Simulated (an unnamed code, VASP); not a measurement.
# How long does r²SCAN take for KCdZn2B2O6F?

The system is a periodic cell of composition KCdZn2B2O6F. A run at the r²SCAN level (26 atoms, 5×5×2 k mesh) took 50 s in the unnamed code, on 1 thread of an Intel Xeon 6975P-C (Granite Rapids).

Cell: 26 atoms, space group P-31c, edges of 5.093, 5.093 and 15.413 Å, angles of 90°, 90° and 120°, 13.31 Å³ per atom. Single points with forces, stress, populations and field gradients, computed with the unnamed code. Settings: a 5×5×2 k mesh; no spin polarisation. Each one ran with 1 thread of an Intel Xeon 6975P-C (Granite Rapids).
- PBE (plane waves to 420 eV with PAW): 25 s; gap 2.72 eV, pressure −0.6 GPa, largest force 0.038 eV/Å
- r²SCAN (plane waves to 500 eV with PAW): 50 s; gap 3.21 eV, pressure −4.9 GPa, largest force 0.218 eV/Å

No ratio is drawn from the two times, since the runs differ in settings.

Another cell: 26 atoms, space group P-31c, edges of 5.038, 5.038 and 15.155 Å, angles of 90°, 90° and 120°, 12.81 Å³ per atom. Single point with forces, stress and field gradients, run with VASP 6.6.1. Settings: plane waves to 580 eV with PAW (B, Cd, F, K_sv, O, Zn); a 6×6×2 k mesh; no spin polarisation. r²SCAN result: gap 3.37 eV, pressure −1.0 GPa, largest force 0.153 eV/Å.

The r²SCAN (unnamed code) run was launched with `dft run input.yaml --threads 1 --pin off --max-ram 2560MiB --backend cpu --events-out ev --progress --plain --runs-dir out`.

Times are wall-clock times, each measured once on a host shared with other jobs, which makes it rough. The times of the unnamed code are those of a development build of December 2026. Gaps are read on the k mesh, which can miss the band edges. The results hold for the settings shown, and need not be converged.
